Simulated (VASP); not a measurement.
# What PBE and r²SCAN cost for Pb2GeTe4

The system is a crystal of composition Pb2GeTe4. A run at the r²SCAN level (7 atoms, 8×8×8 k mesh) took 27 min in VASP, with 1 MPI rank on an Intel Xeon.

Starting cell: 7 atoms, space group R-3m, edges of 4.330, 4.330 and 13.453 Å, angles of 80.7°, 99.3° and 120°, 30.66 Å³ per atom. Relaxation of cell and atoms, run with VASP 6.6.1. Settings: plane waves to 500 eV with PAW (Ge_d, Pb_d, Te); a 5×5×5 k mesh; no spin polarisation. PBE took 19 min with 1 MPI rank on an AMD EPYC (Zen 5). Result: relaxed volume 32.32 Å³/atom, no gap.

Another cell: 7 atoms, space group R-3m, edges of 4.281, 4.281 and 13.301 Å, angles of 80.7°, 99.3° and 120°, 29.63 Å³ per atom. Single point with forces and stress, computed with VASP 6.6.1. Settings: plane waves to 550 eV with PAW (Ge_d, Pb_d, Te); an 8×8×8 k mesh; no spin polarisation. r²SCAN took 27 min with 1 MPI rank on an Intel Xeon. Result: no gap, pressure 4.1 GPa, largest force 1.307 eV/Å.

The forces show that the atoms are well away from equilibrium. The time of r²SCAN includes a first step with PBE, which took 8.4 min.

Each step of the r²SCAN run was launched with `mpirun -np 1 vasp_std > vasp.out`.

Each time is the wall time of a single run on a shared host, where other jobs can slow it. The results hold for the settings shown, and need not be converged.
